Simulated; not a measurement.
# RuAl15O24 at 4 levels of theory: results, times and hardware

The system is a supercell of composition RuAl15O24. A run at the HSE06 level (40 atoms, 1×1×1 shifted k mesh) needed 1.7 min, on 8 threads of an Arm Neoverse V1, building on an earlier run. Every run below took under five minutes.

Cell: 40 atoms, edges of 5.181, 10.361 and 10.361 Å, angles of 55.3°, 8.76 Å³ per atom. Single points with forces, computed with an electronic-structure code. Settings: a 1×1×1 shifted k mesh; spin-polarised; total moment held. Each run used 8 threads of an Arm Neoverse V1.

| Method | Basis | Gap (eV) | Largest force (eV/Å) | Net moment (μB) | Wall time | Notes |
| --- | --- | --- | --- | --- | --- | --- |
| LDA | PAW (an earlier set), 420 eV | 0.04 | 0.491 | 1.00 | 7.0 s |  |
| PBE | PAW (an earlier set), 550 eV | 0.32 | 0.023 | 1.00 | 10 s |  |
| r²SCAN | PAW (an earlier set), 500 eV | 0.89 | 0.104 | 1.00 | 16 s |  |
| HSE06 | PAW (an earlier set), 420 eV | 2.61 | 0.260 | 1.00 | 1.7 min | started from an earlier run; also populations, field gradients and analysis of states |

No ratio to PBE is drawn for r²SCAN or HSE06, since the runs differ in settings. The gap is 2.57 eV wider with HSE06 than with LDA.

The HSE06 run was launched with `dft run input.yaml --threads 8 --pin off --max-ram 19783MiB --backend cpu --events-out ev --progress --plain --runs-dir out`.

Times are wall-clock times, each measured once on a shared host, where other jobs can slow it. The times of the program are those of a development build of December 2026. With spin, its times can include a search for a lower state. Gaps lie between the cell's highest filled and lowest empty level on the k mesh. The 1×1×1 mesh is coarse, and a denser one would cost more. Results belong to these settings; their convergence is not shown here.
